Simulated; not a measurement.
# Timings for InSiH3OCl: HF and r²SCAN

InSiH3OCl has 7 atoms, and is taken here with a charge of +1 and with spin multiplicity 1. A run at the r²SCAN-D4/def2-SVP level (91 basis functions) finished in 3.6 s, on 1 thread of an Arm Neoverse V2. Every run below took under ten seconds.

Neighbour distances include: In–Cl 2.77 Å, In–O 2.46 Å, Si–O 1.53 Å, Cl–H 1.27 Å. Single points, computed with an electronic-structure code. Each run used 1 thread of an Arm Neoverse V2.
- r²SCAN-D4 (def2-SVP, 91 functions; no search from other starts; core potential): 3.6 s; energy −1016.33970 hartree, HOMO–LUMO gap 4.58 eV
- HF (STO-3G, 53 functions): 0.87 s; energy −6498.45339 hartree

No cost ratio is given, since the runs differ in settings.

The r²SCAN-D4/def2-SVP run was launched with `dft run input.yaml --threads 1 --pin off --max-ram 2610MiB --events-out events.jsonl --progress --plain --runs-dir runs`.

Times are wall-clock times, each measured once on a host shared with other jobs, which makes it rough. The times of the program are those of a development build of December 2026. Unless noted, its times include a search for a lower state from other starts. The results hold for the settings shown, and need not be converged.
